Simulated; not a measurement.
# The cost of calculations on CrO

CrO has 2 atoms, and is taken here as neutral and with spin multiplicity 3, which need not be its ground state. A run at the RPA@PBE/def2-TZVPP level (95 basis functions) needed 34 s, on one NVIDIA H100 GPU and 2 threads of an AMD EPYC 7R13 (Zen 3).

Neighbour distances: Cr–O 1.54 Å. Single points, run with an electronic-structure code. Settings: unrestricted.

| Method | Basis | Energy (hartree) | Correlation energy (hartree) | Wall time | Hardware | Notes |
| --- | --- | --- | --- | --- | --- | --- |
| PBE | def2-SVP (45 functions) | −1119.12491 | – | 15 s | 1 thread, AMD EPYC 7R13 (Zen 3) |  |
| r²SCAN | def2-SVP (45 functions) | −1119.35612 | – | 28 s | 1 thread, AMD EPYC 7R13 (Zen 3) |  |
| HF | def2-SVP (45 functions) | −1117.87146 | – | 7.0 s | 1 thread, AMD EPYC 7R13 (Zen 3) |  |
| B3LYP | def2-SVP (45 functions) | −1119.43164 | – | 20 s | 1 thread, AMD EPYC 7R13 (Zen 3) |  |
| PBE0 | def2-SVP (45 functions) | −1119.10904 | – | 14 s | 1 thread, AMD EPYC 7R13 (Zen 3) |  |
| ωB97M-V | def2-SVP (45 functions) | −1119.31423 | – | 37 s | 1 thread, AMD EPYC 7R13 (Zen 3) |  |
| B2PLYP | def2-SVP (45 functions) | −1119.06674 | – | 16 s | 1 thread, AMD EPYC 7R13 (Zen 3) | 10 frozen orbitals |
| RPA@PBE | def2-SVP (45 functions) | −1118.32203 | −0.57894 | 13 s | 1 thread, AMD EPYC 7R13 (Zen 3) | 10 frozen orbitals |
| RPA@PBE | def2-TZVPP (95 functions) | −1118.70605 | −0.72639 | 34 s | 1 × NVIDIA H100 + 2 threads, AMD EPYC 7R13 (Zen 3) | 10 frozen orbitals |

No ratio to PBE/def2-SVP is drawn for the higher levels, because of different hardware or settings or searches for a lower state. ⟨S²⟩ of the unrestricted determinant reaches 3.76, against 2.00 for a pure spin state.

The RPA@PBE/def2-TZVPP run was launched with `dft run in.yaml --threads 2 --pin off --events-out ev --progress --plain --max-ram 24576MiB --backend cuda --devices 0, --max-vram 18GiB`.

Each time is the wall time of a single run on a host shared with other jobs, which makes it rough. Other jobs may have used the GPU too. The program was a development build of December 2026, and later builds may differ in speed. Unless noted, its times include a search for a lower state from other starts. Results belong to these settings; their convergence is not shown here.
